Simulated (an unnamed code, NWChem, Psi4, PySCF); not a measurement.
# What PBE and CCSDT(Q) cost for C3H6

C3H6 has 9 atoms, and is taken here as neutral and with spin multiplicity 1. A run at the CCSDT(Q)/cc-pVTZ level (174 basis functions) took 8.8 min in the unnamed code, on one NVIDIA H100 GPU and 2 threads of an AMD EPYC 7R13 (Zen 3).

Neighbour distances: C–C 1.50 Å, C–H 1.08 Å. Single points, run with the unnamed code.

| Method | Basis | Energy (hartree) | Correlation energy (hartree) | HOMO–LUMO gap (eV) | Wall time | Hardware | Notes |
| --- | --- | --- | --- | --- | --- | --- | --- |
| LDA | cc-pVTZ (174 functions) | −116.80873 | – | – | 14 s | 1 × NVIDIA H100 + 2 threads, AMD EPYC 7R13 (Zen 3) |  |
| PBE | cc-pVTZ (174 functions) | −117.76697 | – | 7.82 | 12 s | 1 × NVIDIA H100 + 2 threads, AMD EPYC 7R13 (Zen 3) |  |
| B97M-V | cc-pVTZ (174 functions) | −117.93931 | – | – | 13 s | 1 × NVIDIA H100 + 2 threads, AMD EPYC 7R13 (Zen 3) |  |
| r²SCAN | cc-pVDZ (72 functions) | −117.82063 | – | – | 1.6 s | 1 thread, AMD EPYC 7R13 (Zen 3) |  |
| HF | cc-pVTZ (174 functions) | −117.10100 | – | – | 2.1 s | 1 thread, AMD EPYC 7R13 (Zen 3) | unrestricted |
| B3LYP | cc-pVTZ (174 functions) | −117.94262 | – | – | 17 s | 1 × NVIDIA H100 + 2 threads, AMD EPYC 7R13 (Zen 3) |  |
| HSE06 | cc-pVTZ (174 functions) | −117.78138 | – | – | 16 s | 1 × NVIDIA H100 + 2 threads, AMD EPYC 7R13 (Zen 3) |  |
| r²SCANh | cc-pVTZ (174 functions) | −117.85610 | – | – | 13 s | 1 × NVIDIA H100 + 2 threads, AMD EPYC 7R13 (Zen 3) |  |
| PBE-QIDH | cc-pVTZ (174 functions) | −117.77210 | – | – | 16 s | 1 × NVIDIA H100 + 2 threads, AMD EPYC 7R13 (Zen 3) | 3 frozen orbitals |
| RPA@PBE | cc-pVTZ (174 functions) | −117.94370 | −0.86712 | – | 16 s | 1 × NVIDIA H100 + 2 threads, AMD EPYC 7R13 (Zen 3) | 3 frozen orbitals |
| MRCISD+Q(8,8) | 6-31G (39 functions) | −117.31803 | – | – | 13 s | 1 thread, AMD EPYC 7R13 (Zen 3) | frozen core |
| CCSD(T) | cc-pVTZ (174 functions) | −117.67018 | −0.56919 | – | 2.7 s | 1 × NVIDIA H100 + 2 threads, AMD EPYC 7R13 (Zen 3) | 3 frozen orbitals |
| CCSD(T) | cc-pVQZ (345 functions) | −117.70483 | −0.59634 | – | 4.8 s | 1 × NVIDIA H100 + 2 threads, AMD EPYC 7R13 (Zen 3) | 3 frozen orbitals |
| BCCD(T) | cc-pVTZ (174 functions) | −117.67028 | −0.56928 | – | 13 s | 1 × NVIDIA H100 + 2 threads, AMD EPYC 7R13 (Zen 3) | 3 frozen orbitals |
| CCSDT(Q) | cc-pVTZ (174 functions) | −117.67147 | −0.57047 | – | 8.8 min | 1 × NVIDIA H100 + 2 threads, AMD EPYC 7R13 (Zen 3) | 3 frozen orbitals |
| CCSDTQ | STO-3G (21 functions) | −115.87382 | −0.20775 | – | 23 s | 1 thread, AMD EPYC 7R13 (Zen 3) | 3 frozen orbitals |

No ratio to PBE/cc-pVTZ is drawn for the higher levels, because of different hardware or settings or a GPU on a shared host. CCSDT(Q)/cc-pVTZ lies 1.29 millihartree below CCSD(T)/cc-pVTZ. A busy host probably lengthened several of these runs.

Neighbour distances: C–C 1.50 Å, C–H 1.08 Å. Single points, computed with Psi4 1.11. Settings: def2-SVPD (108 functions).

| Method | Energy (hartree) | Correlation energy (hartree) | HOMO–LUMO gap (eV) | Hardware | Notes |
| --- | --- | --- | --- | --- | --- |
| BLYP | −117.73778 | – | 7.34 | 1 thread, Intel Xeon 6975P-C (Granite Rapids) |  |
| r²SCAN | −117.73485 | – | 8.67 | 1 thread, Intel Xeon 6975P-C (Granite Rapids) | also forces |
| HF | −116.98068 | – | 14.53 | 1 thread, Intel Xeon 6975P-C (Granite Rapids) |  |
| ωB97M-V | −117.73930 | – | 12.82 | 1 thread, Intel Xeon 6975P-C (Granite Rapids) |  |
| B2PLYP | −117.67348 | – | – | 1 thread, Intel Xeon 6975P-C (Granite Rapids) | 3 frozen orbitals |
| MP2 | −117.41991 | −0.43923 | – | 1 thread, Intel Xeon 6975P-C (Granite Rapids) | 3 frozen orbitals |
| MP3 | −117.45313 | −0.47245 | – | 1 thread, Intel Xeon Platinum 8488C (Sapphire Rapids) | 3 frozen orbitals |
| CCSD(T) | −117.47334 | −0.49266 | – | 1 thread, Intel Xeon Platinum 8259CL (Cascade Lake) | 3 frozen orbitals |

MP2 gives 89 % of the correlation energy of CCSD(T).

The geometry is the same as just above. Single points, computed with NWChem 7.3.0. Settings: def2-SVPD (108 functions).

| Method | Energy (hartree) | Correlation energy (hartree) | HOMO–LUMO gap (eV) | Hardware | Notes |
| --- | --- | --- | --- | --- | --- |
| PBE | −117.64682 | – | 7.52 | 1 thread, Intel Xeon Platinum 8488C (Sapphire Rapids) | also forces |
| r²SCAN | −117.73485 | – | 8.67 | 1 thread, Intel Xeon Platinum 8581C (Emerald Rapids) | also forces |
| HF | −116.98068 | – | 14.53 | 1 thread, Intel Xeon Platinum 8488C (Sapphire Rapids) | also forces |
| PBE0 | −117.67087 | – | – | 1 thread, Intel Xeon Platinum 8581C (Emerald Rapids) | also forces |
| B2PLYP | −117.67351 | – | – | 1 thread, Intel Xeon Platinum 8559C (Emerald Rapids) | 3 frozen orbitals |
| MP2 | −117.41991 | −0.43923 | – | 1 thread, Intel Xeon Platinum 8488C (Sapphire Rapids) | 3 frozen orbitals; also forces |
| CCSD(T) | −117.47334 | −0.49266 | – | 1 thread, Intel Xeon Platinum 8488C (Sapphire Rapids) | 3 frozen orbitals |

MP2 gives 89 % of the correlation energy of CCSD(T).

The geometry is the same as just above. Single points, computed with PySCF 2.14.0.

| Method | Basis | Energy (hartree) | Correlation energy (hartree) | HOMO–LUMO gap (eV) | Hardware | Notes |
| --- | --- | --- | --- | --- | --- | --- |
| PBE | def2-SVPD (108 functions) | −117.64682 | – | 7.52 | 1 thread, Intel Xeon at 2.5 GHz (Skylake/Cascade Lake) |  |
| r²SCAN | def2-SVPD (108 functions) | −117.73483 | – | 8.67 | 1 thread, Intel Xeon at 2.5 GHz (Skylake/Cascade Lake) |  |
| B3LYP | def2-SVPD (108 functions) | −117.81874 | – | 8.97 | 1 thread, Intel Xeon at 2.5 GHz (Skylake/Cascade Lake) |  |
| B2PLYP | def2-SVPD (108 functions) | −117.67351 | – | – | 1 thread, Intel Xeon at 2.5 GHz (Skylake/Cascade Lake) | 3 frozen orbitals |
| MP2 | def2-TZVP (129 functions) | −117.60143 | −0.49917 | – | 1 thread, Arm Neoverse V1 | 3 frozen orbitals |
| CCSD(T) | def2-SVPD (108 functions) | −117.47334 | −0.49266 | – | 1 thread, Intel Xeon at 2.5 GHz (Skylake/Cascade Lake) | 3 frozen orbitals |

No ratio to PBE/def2-SVPD is drawn for the higher levels, because of different hardware or settings or possibly different loads on the hosts. A busy host probably lengthened several of these runs.

The CCSDT(Q)/cc-pVTZ run was launched with `dft run in.yaml --threads 2 --pin off --events-out ev --progress --plain --max-ram 34560MiB --backend cuda --devices 0, --max-vram 37GiB`.

Each time is the wall time of a single run on a shared host, where other jobs can slow it. Other jobs may have used the GPU too. The times of the unnamed code are those of a development build of December 2026. Unless noted, its times include a search for a lower state from other starts. The results hold for the settings shown, and need not be converged.
